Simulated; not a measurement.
# CH4GeZn: results and run times by method

CH4GeZn has 7 atoms, and is taken here as neutral and with spin multiplicity 1. A run at the r²SCAN-D4/def2-SVP level (97 basis functions) needed 1.6 s, on 2 threads of an Arm Neoverse V2. Every run below took under ten seconds.

Neighbour distances: Ge–C 1.82 Å, Zn–H 1.51 to 1.52 Å, C–H 1.09 Å. No bond of normal length joins CH2Ge and ZnH2, which come within 2.49 Å. Single points, computed with an electronic-structure code. Hardware for each run: 2 threads of an Arm Neoverse V2.
- r²SCAN-D4 (def2-SVP, 97 functions; no search from other starts): 1.6 s; energy −3896.20693 hartree
- HF (STO-3G, 45 functions): 2.9 s; energy −3848.56528 hartree

No ratio is drawn from the two times, since the runs differ in settings.

The r²SCAN-D4/def2-SVP run was launched with `dft run input.yaml --threads 2 --pin off --max-ram 4350MiB --events-out events.jsonl --progress --plain --runs-dir runs`.

Times are wall-clock times, each measured once on a shared host, where other jobs can slow it. The times of the program are those of a development build of December 2026. Unless noted, its times include a search for a lower state from other starts. The results hold for the settings shown, and need not be converged.
